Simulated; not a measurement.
# Li10: results and run times by method

Li10 has 10 atoms, and is taken here as neutral and with spin multiplicity 3, which need not be its ground state. A run at the PBE0/def2-TZVPD level (170 basis functions) needed 15 s, on 4 threads of an Arm Neoverse V1. Every run below took under a minute.

Neighbour distances: Li–Li 2.87 to 3.16 Å. Single points, computed with an electronic-structure code. Settings: def2-TZVPD (170 functions); unrestricted; no search from other starts. Each run used 4 threads of an Arm Neoverse V1.

| Method | Energy (hartree) | Wall time | Notes |
| --- | --- | --- | --- |
| PBE | −74.96224 | 10 s | started from an earlier run |
| r²SCAN | −75.12671 | 53 s | started from an earlier run |
| PBE0 | −74.99987 | 15 s |  |

No ratio to PBE is drawn for r²SCAN or PBE0, because of different settings or a start from an earlier run. ⟨S²⟩ of the unrestricted determinant reaches 2.24, against 2.00 for a pure spin state.

The PBE0 run was launched with `dft run in.yaml --threads 4 --pin off --events-out ev --progress --plain --max-ram 3916MiB`.

Times are wall-clock times, each measured once on a shared host, where other jobs can slow it. The times of the program are those of a development build of December 2026. The results hold for the settings shown, and need not be converged.
